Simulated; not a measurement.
# The cost of calculations on SnSi3H9F

SnSi3H9F (SMILES F[SiH2][SnH]([SiH3])[SiH3]) has 14 atoms, and is taken here as neutral and with spin multiplicity 3, which need not be its ground state. A run at the PBE0/def2-SVPD level (199 basis functions) took 33 s, on 2 threads of an Arm Neoverse V1.

Neighbour distances: Sn–Si 2.57 Å, Si–F 1.63 Å, Sn–H 1.72 Å, Si–H 1.49 to 1.50 Å. Single point, computed with an electronic-structure code. Settings: def2-SVPD (199 functions); unrestricted; core potential. PBE0 took 33 s on 2 threads of an Arm Neoverse V1. Result: energy −1187.08926 hartree.

Another geometry was used too. Neighbour distances: Sn–Si 2.54 to 2.55 Å, Si–F 1.61 Å, Sn–H 1.70 Å, Si–H 1.45 to 1.46 Å. Single point, run with an electronic-structure code. Settings: def2-SVP (139 functions); unrestricted; no search from other starts; core potential. r²SCAN-D4 took 9.3 s on 2 threads of an Arm Neoverse V1. Result: energy −1187.49070 hartree.

The PBE0/def2-SVPD run was launched with `dft run input.yaml --threads 2 --pin off --max-ram 6090MiB --events-out events.jsonl --progress --plain --runs-dir runs`.

Each time is the wall time of a single run on a host shared with other jobs, which makes it rough. The times of the program are those of a development build of December 2026. Unless noted, its times include a search for a lower state from other starts. The results hold for the settings shown, and need not be converged.
